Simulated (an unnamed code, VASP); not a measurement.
# The cost of calculations on AgInS2

The system is a crystal of composition AgInS2. A run at the HSE06 level (4 atoms, 4×4×4 k mesh) needed 39 s in the unnamed code, on 4 threads of an Arm Neoverse N1.

Cell: 4 atoms, space group R-3m, edges of 6.785 Å, angles of 32.4°, 19.95 Å³ per atom. Single points with forces and stress, run with the unnamed code. Settings: plane waves to 420 eV with PAW; no spin polarisation. Hardware for each run: 4 threads of an Arm Neoverse N1.

| Method | k mesh | Gap (eV) | Pressure (GPa) | Largest force (eV/Å) | Wall time | Notes |
| --- | --- | --- | --- | --- | --- | --- |
| PBE | 6×6×6 | 0.24 | 1.8 | 0.184 | 2.3 s |  |
| HSE06 | 4×4×4 | 0.91 | 0.1 | 0.266 | 39 s | also fields on a grid |

No cost ratio is given, since the runs differ in settings.

Another cell: 4 atoms, space group R-3m, edges of 6.833 Å, angles of 32.5°, 20.45 Å³ per atom. Single points with forces and stress, run with VASP 6.6.1. Settings: no spin polarisation. Each one ran with 1 MPI rank on an Intel Xeon Platinum 8488C (Sapphire Rapids).

| Method | Basis | k mesh | Gap (eV) | Pressure (GPa) | Largest force (eV/Å) | Notes |
| --- | --- | --- | --- | --- | --- | --- |
| PBE | PAW (Ag, In_d, S), 520 eV | 8×8×8 | 0.20 | −0.3 | 0.052 |  |
| r²SCAN | PAW (Ag, In_d, S), 440 eV | 11×11×11 | 0.41 | −2.1 | 0.133 | also field gradients |

The HSE06 run was launched with `dft run input.yaml --threads 4 --pin off --max-ram 3686MiB --backend cpu --events-out ev --progress --plain --runs-dir out`.

Times are wall-clock times, each measured once on a host shared with other jobs, which makes it rough. The times of the unnamed code are those of a development build of December 2026. Gaps are read on the k mesh, which can miss the band edges. Results belong to these settings; their convergence is not shown here.
